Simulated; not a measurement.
How long does RPA@PBE take for Cd5Te4I2?

Cd5Te4I2 has 11 atoms, and is taken here as neutral and with spin multiplicity 1. A run at the RPA@PBE/def2-TZVP level (500 basis functions) needed 17 s, on one NVIDIA H100 GPU and 2 threads of an AMD EPYC 7R13 (Zen 3), building on an earlier run. Every run below took under a minute.

Neighbour distances: Cd–I 2.69 Å, Cd–Te 2.61 to 2.91 Å, Cd–Cd 3.36 to 3.56 Å. Single points, computed with an electronic-structure code. Settings: no search from other starts. Each one ran with one NVIDIA H100 GPU and 2 threads of an AMD EPYC 7R13 (Zen 3).

Method        Basis                        Energy (hartree)  Correlation energy (hartree)  HOMO–LUMO gap (eV)  Dipole (D)  Wall time  Notes
PBE-D4        def2-mTZVPP (381 functions)  −2506.63545       –                             –                   13.33       7.5 s      core potential; also forces
r²SCAN+rVV10  STO-3G (297 functions)       −66972.11686      –                             –                   –           8.0 s
PBE0-D4       def2-TZVP (500 functions)    −2506.90280       –                             3.00                14.91       11 s       density fitting; core potential; started from an earlier run; also forces
PBE-QIDH      def2-TZVP (500 functions)    −2505.31759       –                             –                   –           12 s       24 frozen orbitals; density fitting; core potential; started from an earlier run
MP2           def2-TZVP (500 functions)    −2501.48218       −5.35509                      –                   –           13 s       24 frozen orbitals; core potential; started from an earlier run
RPA@PBE       def2-TZVP (500 functions)    −2502.67613       −6.74835                      –                   –           17 s       24 frozen orbitals; core potential; started from an earlier run

No ratio to PBE-D4/def2-mTZVPP is drawn for the higher levels, since the runs differ in settings.

The RPA@PBE/def2-TZVP run was launched with:
    dft run in.yaml --threads 2 --pin off --events-out ev --progress --plain --max-ram 32768MiB --backend cuda --devices 0, --max-vram 18GiB

Each time is the wall time of a single run on a shared host, where other jobs can slow it. Other jobs may have used the GPU too. The times of the program are those of a development build of December 2026. The results hold for the settings shown, and need not be converged.
